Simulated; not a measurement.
# Timings for Al3H11O10: PBE, PBE0 and more

Al3H11O10 has 24 atoms, and is taken here with a charge of +1 and with spin multiplicity 2. A run at the PBE0-D4/def2-SVP level (249 basis functions) finished in 33 s, on 4 threads of an Arm Neoverse V2.

Neighbour distances: Al–Al 2.88 Å, Al–O 1.73 to 1.96 Å, O–H 0.97 to 1.03 Å. Single points, computed with an electronic-structure code. Settings: def2-SVP (249 functions); unrestricted; no search from other starts. Each run used 4 threads of an Arm Neoverse V2.

| Method | Energy (hartree) | Wall time | Notes |
| --- | --- | --- | --- |
| PBE-D4 | −1484.51289 | 13 s | started from an earlier run |
| revPBE-D4 | −1485.32596 | 14 s | started from an earlier run |
| PBE0-D4 | −1484.54923 | 33 s |  |

No ratio to PBE-D4 is drawn for PBE0-D4, since the runs differ in settings.

The PBE0-D4 run was launched with `dft run in.yaml --threads 4 --pin off --events-out ev --progress --plain --max-ram 6963MiB`.

Each time is the wall time of a single run on a shared host, where other jobs can slow it. The program was a development build of December 2026, and later builds may differ in speed. The results hold for the settings shown, and need not be converged.
